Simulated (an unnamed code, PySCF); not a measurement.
# GeCl4: results and run times by method

GeCl4 has 5 atoms, and is taken here as neutral and with spin multiplicity 1. A run at the CCSDT(Q)/cc-pVDZ level (99 basis functions) needed 48 s in the unnamed code, on one NVIDIA H100 GPU and 2 threads of an AMD EPYC 7R13 (Zen 3).

Neighbour distances: Ge–Cl 2.12 Å. Single points, run with the unnamed code. Settings: cc-pVDZ (99 functions).

| Method | Energy (hartree) | Correlation energy (hartree) | HOMO–LUMO gap (eV) | Wall time | Hardware | Notes |
| --- | --- | --- | --- | --- | --- | --- |
| PBE | −3916.89053 | – | 4.93 | 3.0 s | 1 thread, AMD EPYC 7R13 (Zen 3) |  |
| r²SCAN | −3917.83247 | – | – | 7.5 s | 1 thread, AMD EPYC 7R13 (Zen 3) | also forces |
| HF | −3913.52686 | – | – | 4.2 s | 1 thread, AMD EPYC 7R13 (Zen 3) | unrestricted |
| B3LYP | −3918.05237 | – | – | 4.1 s | 1 thread, AMD EPYC 7R13 (Zen 3) |  |
| PBE0 | −3917.09870 | – | 7.35 | 6.0 s | 1 thread, AMD EPYC 7R13 (Zen 3) | also forces |
| r²SCAN0 | −3917.80394 | – | – | 8.5 s | 1 thread, AMD EPYC 7R13 (Zen 3) |  |
| B2PLYP | −3916.95903 | – | – | 7.0 s | 1 thread, AMD EPYC 7R13 (Zen 3) | 34 frozen orbitals |
| RPA@PBE | −3914.45260 | −0.97634 | – | 4.8 s | 1 thread, AMD EPYC 7R13 (Zen 3) | 34 frozen orbitals |
| SC-NEVPT2(8,8) | −3914.14303 | – | – | 13 s | 1 × NVIDIA H100 + 2 threads, AMD EPYC 7R13 (Zen 3) | frozen core |
| CCSD(T) | −3914.20539 | −0.67853 | – | 25 s | 1 thread, AMD EPYC 7R13 (Zen 3) | 34 frozen orbitals; also forces |
| BCCD(T) | −3914.20553 | −0.67868 | – | 6.0 s | 1 thread, AMD EPYC 7R13 (Zen 3) | 34 frozen orbitals |
| CCSDT(Q) | −3914.20789 | −0.68101 | – | 48 s | 1 × NVIDIA H100 + 2 threads, AMD EPYC 7R13 (Zen 3) | 34 frozen orbitals |

On like hardware and at like settings, B2PLYP took about 2.4 times as long as PBE, RPA@PBE about 1.6 times and BCCD(T) about 2.0 times. No ratio to PBE is drawn for some of the others, since the runs differ in hardware or settings.

Neighbour distances: Ge–Cl 2.12 Å. Single points, run with the unnamed code. Settings: def2-TZVPP. Hardware for each run: one NVIDIA H100 GPU and 2 threads of an AMD EPYC 7R13 (Zen 3).

| Method | Energy (hartree) | Wall time | Notes |
| --- | --- | --- | --- |
| PBE-D4 | −3916.98357 | 3.0 s | also forces |
| B97M-V | −3917.17672 | 5.3 s | also forces |
| PBE0-D4 | −3917.18301 | 2.9 s | also forces |
| B2PLYP | −3917.15417 | 6.1 s |  |
| MP2 | −3914.59353 | 4.9 s |  |
| CCSD(T) | −3914.69196 | 7.0 s |  |

No ratio to PBE-D4 is drawn for the higher levels, because of different settings or a GPU on a shared host.

Neighbour distances at the start: Ge–Cl 2.15 Å. Geometry optimisations, run with the unnamed code.

| Method | Basis | Energy (hartree) | Wall time | Hardware | Notes |
| --- | --- | --- | --- | --- | --- |
| LDA | def2-SVP (104 functions) | −3908.03245 | 4.1 s | 4 threads, AMD EPYC (Zen 3) |  |
| r²SCAN-D4 | def2-TZVPP | −3917.91508 | 14 s | 4 threads, Intel Xeon at 2.7 GHz |  |
| PBE0-D4 | def2-TZVPP | −3917.18313 | 17 s | 4 threads, Intel Xeon at 2.7 GHz |  |
| B2PLYP | def2-TZVPP | −3917.15417 | 3.1 min | 4 threads, Intel Xeon at 2.5 GHz (Skylake/Cascade Lake) | 29 frozen orbitals |

No ratio to LDA/def2-SVP is drawn for r²SCAN-D4/def2-TZVPP, PBE0-D4/def2-TZVPP or B2PLYP/def2-TZVPP, since the runs differ in hardware and settings.

Neighbour distances: Ge–Cl 2.12 Å. Single points, run with PySCF 2.14.0 (with in-house routines). Settings: def2-TZVP (196 functions); density fitting. Each run used 1 thread of an Arm Neoverse V2.

| Method | Energy (hartree) | HOMO–LUMO gap (eV) | Dipole (D) |
| --- | --- | --- | --- |
| PBE-D3(BJ) | −3916.98211 | 4.90 | 0.01 |
| M06-L | −3917.96153 | 5.61 | 0.01 |
| HF | −3913.60292 | 14.80 | 0.01 |
| HSE06 | −3917.24063 | 6.50 | 0.01 |

The CCSDT(Q)/cc-pVDZ run was launched with `dft run in.yaml --threads 2 --pin off --events-out ev --progress --plain --max-ram 24576MiB --backend cuda --devices 0, --max-vram 18GiB`.

Each time is the wall time of a single run on a host shared with other jobs, which makes it rough. Other jobs may have used the GPU too. The unnamed code was a development build of December 2026, and later builds may differ in speed. Unless noted, its times include a search for a lower state from other starts. Results belong to these settings; their convergence is not shown here.
